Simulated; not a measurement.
# How long does PBE0 take for C40H22?

C40H22 has 62 atoms, and is taken here with a charge of −1 and with spin multiplicity 2. A run at the PBE0-D4/def2-SVP level (670 basis functions) took 21 s, on one NVIDIA H100 GPU and 2 threads of an AMD EPYC 7R13 (Zen 3).

Neighbour distances: C–C 1.22 to 1.42 Å, C–H 1.07 to 1.09 Å. Single points, computed with an electronic-structure code. Settings: def2-SVP (670 functions); unrestricted; no search from other starts; density fitting. Hardware for each run: one NVIDIA H100 GPU and 2 threads of an AMD EPYC 7R13 (Zen 3).

| Method | Energy (hartree) | Wall time | Notes |
| --- | --- | --- | --- |
| PBE-D4 | −1534.36338 | 13 s | started from an earlier run |
| PBE0-D4 | −1534.45784 | 21 s |  |

No cost ratio is given, since the runs differ in settings.

The PBE0-D4 run was launched with `dft run in.yaml --threads 2 --pin off --events-out ev --progress --plain --max-ram 32768MiB --backend cuda --devices 0, --max-vram 18GiB`.

Times are wall-clock times, each measured once on a host shared with other jobs, which makes it rough. Other jobs may have used the GPU too. The times of the program are those of a development build of December 2026. The results hold for the settings shown, and need not be converged.
